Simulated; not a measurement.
# The cost of calculations on RhNi

The system is a crystal of composition RhNi. A run at the r²SCANh level (2 atoms, 7×7×7 k mesh) finished in 7.3 min, on 2 threads of an AMD EPYC (Zen 3).

Cell: 2 atoms, space group R-3m, edges of 4.383 Å, angles of 34.9°, 12.30 Å³ per atom. Single points with forces and stress, run with an electronic-structure code. Settings: spin-polarised.

| Method | Basis | k mesh | Gap (eV) | Pressure (GPa) | Net moment (μB) | Wall time | Hardware | Notes |
| --- | --- | --- | --- | --- | --- | --- | --- | --- |
| LDA | all-electron LAPW | 12×12×12 | none | −10.3 | 0.00 | 93 s | 2 threads, Arm Neoverse V1 | also bands on a path |
| PBEsol | all-electron LAPW | 12×12×12 | none | −2.2 | 0.99 | 80 s | 2 threads, Arm Neoverse V1 | also bands on a path |
| r²SCAN | PAW, 500 eV | 12×12×12 | none | 4.0 | 1.67 | 18 s | 2 threads, Intel Xeon 6975P-C (Granite Rapids) |  |
| r²SCANh | PAW, 500 eV | 7×7×7 | none | 3.1 | 1.63 | 7.3 min | 2 threads, AMD EPYC (Zen 3) | also fields on a grid |

No ratio to LDA is drawn for r²SCAN or r²SCANh, since the runs differ in hardware and settings.

The starting cell is the same as above. Relaxations of cell and atoms, run with an electronic-structure code. Settings: spin-polarised.

| Method | Basis | k mesh | Relaxed volume (Å³/atom) | Gap (eV) | Net moment (μB) | Wall time | Hardware | Notes |
| --- | --- | --- | --- | --- | --- | --- | --- | --- |
| PBE | PAW, 420 eV | 6×6×6 | 12.85 | none | 1.59 | 24 s | 1 thread, Intel Xeon at 2.7 GHz | also populations |
| r²SCAN | PAW, 500 eV | 12×12×12 | 12.50 | none | 1.69 | 61 s | 2 threads, Intel Xeon 6975P-C (Granite Rapids) |  |

No ratio is drawn from the two times, since the runs differ in hardware and settings.

The r²SCANh run was launched with `dft run input.yaml --threads 2 --pin off --max-ram 5632MiB --backend cpu --events-out ev --progress --plain --runs-dir out`.

Each time is the wall time of a single run on a shared host, where other jobs can slow it. The times of the program are those of a development build of December 2026. With spin, its times can include a search for a lower state. The 6×6×6 mesh is coarse, and a denser one would cost more. Some runs may not have reached the lowest state. The results hold for the settings shown, and need not be converged.
